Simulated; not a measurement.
# Si3H3F: results and run times by method

Si3H3F (SMILES F[SiH]1[Si][SiH2]1) has 7 atoms, and is taken here as neutral and with spin multiplicity 1. A run at the CCSD(T)/def2-TZVP level (160 basis functions) took 20 s, on 2 threads of an Intel Xeon Platinum 8259CL (Cascade Lake).

Neighbour distances: Si–Si 2.23 to 2.57 Å, Si–F 1.63 Å, Si–H 1.49 to 1.50 Å. Single points, run with an electronic-structure code. Each run used 2 threads of an Intel Xeon Platinum 8259CL (Cascade Lake).
- PBE0 (def2-TZVPD, 196 functions; also forces): 6.6 s; energy −969.71841 hartree, HOMO–LUMO gap 4.08 eV, dipole 1.62 D
- CCSD(T) (def2-TZVP, 160 functions; 16 frozen orbitals): 20 s; energy −968.67067 hartree, correlation energy −0.65555 hartree

No ratio is drawn from the two times, since the runs differ in settings.

The CCSD(T)/def2-TZVP run was launched with `dft run input.yaml --threads 2 --pin off --max-ram 4350MiB --events-out events.jsonl --progress --plain --runs-dir runs`.

Each time is the wall time of a single run on a shared host, where other jobs can slow it. The program was a development build of December 2026, and later builds may differ in speed. Unless noted, its times include a search for a lower state from other starts. The results hold for the settings shown, and need not be converged.
